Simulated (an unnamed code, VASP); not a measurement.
# TiZn14O16 at 4 levels of theory: results, times and hardware

The system is a supercell of composition TiZn14O16. A run at the HSE06 level (31 atoms, 1×1×1 shifted k mesh) took 41 s in the unnamed code, on 8 threads of an Arm Neoverse V2.

Cell: 31 atoms, edges of 6.560, 6.560 and 10.588 Å, angles of 90°, 90° and 120°, 12.73 Å³ per atom. Single points with forces, computed with the unnamed code. Settings: no spin polarisation. Hardware for each run: 8 threads of an Arm Neoverse V2.

| Method | Basis | k mesh | Gap (eV) | Largest force (eV/Å) | Wall time |
| --- | --- | --- | --- | --- | --- |
| PBE | PAW (an earlier set), 420 eV | 2×2×2 shifted | 1.96 | 0.184 | 8.1 s |
| r²SCAN | PAW (an earlier set), 500 eV | 1×1×1 shifted | 2.68 | 0.226 | 4.9 s |
| HSE06 | PAW (an earlier set), 420 eV | 1×1×1 shifted | 4.03 | 0.639 | 41 s |

No ratio to PBE is drawn for r²SCAN or HSE06, since the runs differ in settings. At one k point in this cell, the results of HSE06 may be off.

Cell: 31 atoms, edges of 6.560, 6.560 and 10.588 Å, angles of 90°, 90° and 120°, 12.73 Å³ per atom. Its atoms' positions may differ from those above. Single point with forces and stress, computed with VASP 6.6.1. Settings: plane waves to 580 eV with PAW (O, Ti_sv, Zn); a 1×1×1 k mesh; no spin polarisation; r²SCANh (PRECFOCK = Fast). Result: gap 1.65 eV, pressure −3.4 GPa, largest force 0.324 eV/Å.

The HSE06 run was launched with `dft run input.yaml --threads 8 --pin off --max-ram 19783MiB --backend cpu --events-out ev --progress --plain --runs-dir out`.

Each time is the wall time of a single run on a shared host, where other jobs can slow it. The unnamed code was a development build of December 2026, and later builds may differ in speed. Gaps lie between the cell's highest filled and lowest empty level on the k mesh. The 1×1×1 mesh is coarse, and a denser one would cost more. The results hold for the settings shown, and need not be converged.
